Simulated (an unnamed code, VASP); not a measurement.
# Timings for C2SbN6H12F5: PBE and r²SCAN

The system is a periodic cell of composition C2SbN6H12F5. A run at the r²SCAN level (52 atoms, 3×3×3 k mesh) finished in 5.8 min in VASP, on one NVIDIA H100 GPU and 4 MPI ranks on an AMD EPYC 7R13 (Zen 3).

Starting cell: 52 atoms, space group C2/m, edges of 9.004, 9.004 and 9.725 Å, angles of 117.2°, 117.2° and 56°, 10.76 Å³ per atom. Relaxation of the atoms, run with the unnamed code. Further output: populations, fields on a grid and field gradients. Settings: plane waves to 420 eV with PAW; a 3×3×3 k mesh; no spin polarisation; PBE. Result: gap 5.08 eV.

Cell: 52 atoms, space group C2/m, edges of 9.004, 9.004 and 9.725 Å, angles of 117.2°, 117.2° and 56°, 10.76 Å³ per atom. Single point with forces, stress and field gradients, computed with VASP 6.6.1. Settings: plane waves to 580 eV with PAW (C, F, H, N, Sb); a 3×3×3 k mesh; no spin polarisation. r²SCAN took 5.8 min on one NVIDIA H100 GPU and 4 MPI ranks on an AMD EPYC 7R13 (Zen 3). Result: gap 5.53 eV, pressure −2.1 GPa, largest force 0.577 eV/Å.

The forces show that the atoms are well away from equilibrium. The time of r²SCAN includes a first step with PBE, which took 2.8 min. A busy host probably lengthened the run of r²SCAN.

Each step of the r²SCAN run was launched with `mpirun -np 4 vasp_std > vasp.out`.

Times are wall-clock times, each measured once on a shared host, where other jobs can slow it. Other jobs may have used the GPU too. The unnamed code was a development build of December 2026. Gaps are read on the k mesh, which can miss the band edges. Results belong to these settings; their convergence is not shown here.
